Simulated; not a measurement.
# Ir4: results and run times by method

Ir4 has 4 atoms, and is taken here with a charge of −1 and with spin multiplicity 4, which need not be its ground state. A run at the RPA@PBE/def2-TZVPD level (172 basis functions) finished in 17 s, on 4 threads of an Arm Neoverse V1, building on an earlier run. Every run below took under five minutes.

Neighbour distances: Ir–Ir 2.47 to 2.56 Å. Single points, computed with an electronic-structure code. Settings: def2-TZVPD (172 functions); unrestricted; no search from other starts; core potential; started from an earlier run. Each one ran with 4 threads of an Arm Neoverse V1.

| Method | Energy (hartree) | Correlation energy (hartree) | Wall time | Notes |
| --- | --- | --- | --- | --- |
| LDA | −416.86025 | – | 19 s |  |
| PBE-D4 | −417.62425 | – | 20 s |  |
| r²SCAN-D4 | −417.59948 | – | 42 s |  |
| PBE0-D4 | −417.32898 | – | 28 s |  |
| r²SCAN0-D4 | −417.28682 | – | 71 s |  |
| ωB97X-V | −417.12488 | – | 1.8 min |  |
| B2PLYP | −416.66308 | – | 1.8 min | no frozen orbitals |
| MP2 | −415.50013 | −1.73180 | 21 s | no frozen orbitals |
| RPA@PBE | −416.00518 | −2.47642 | 17 s | no frozen orbitals |

No ratio to PBE-D4 is drawn for the higher levels, because of a start from an earlier run. The highest filled level lies above zero in at least one run, where the extra charge is then held only by the finite basis. ⟨S²⟩ of the unrestricted determinant reaches 7.81, against 3.75 for a pure spin state.

The RPA@PBE run was launched with `dft run in.yaml --threads 4 --pin off --events-out ev --progress --plain --max-ram 3916MiB`.

Times are wall-clock times, each measured once on a shared host, where other jobs can slow it. The program was a development build of December 2026, and later builds may differ in speed. Results belong to these settings; their convergence is not shown here.
